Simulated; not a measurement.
# Timings for C2H2Mg: PBE, CCSD(T) and more

C2H2Mg has 5 atoms, and is taken here as neutral and with spin multiplicity 1. A run at the CCSD(T)/def2-TZVPP level (122 basis functions) finished in 8.0 s, on 2 threads of an Arm Neoverse V2. Every run below took under ten seconds.

Neighbour distances: Mg–C 2.05 Å, C–C 1.27 Å, Mg–H 1.69 Å, C–H 1.18 Å. Single points, computed with an electronic-structure code. Settings: def2-TZVPP (122 functions). Each run used 2 threads of an Arm Neoverse V2.
- PBE-D4: 0.85 s; energy −277.14341 hartree
- r²SCAN-D4: 1.7 s; energy −277.29617 hartree
- B3LYP-D4: 1.1 s; energy −277.40447 hartree
- PBE0-D4: 0.95 s; energy −277.16729 hartree, HOMO–LUMO gap 6.36 eV
- ωB97M-V: 3.7 s; energy −277.33509 hartree
- CCSD(T) (3 frozen orbitals): 8.0 s; energy −276.94421 hartree, correlation energy −0.54012 hartree

With matching settings and hardware, ωB97M-V took about 2.2 times as long as r²SCAN-D4, and CCSD(T) about 4.7 times. No ratio to r²SCAN-D4 is drawn for PBE0-D4, because of a very short run.

The CCSD(T) run was launched with `dft run in.yaml --threads 2 --pin off --events-out ev --progress --plain --max-ram 4352MiB`.

Times are wall-clock times, each measured once on a shared host, where other jobs can slow it. The program was a development build of December 2026, and later builds may differ in speed. Unless noted, its times include a search for a lower state from other starts. Results belong to these settings; their convergence is not shown here.
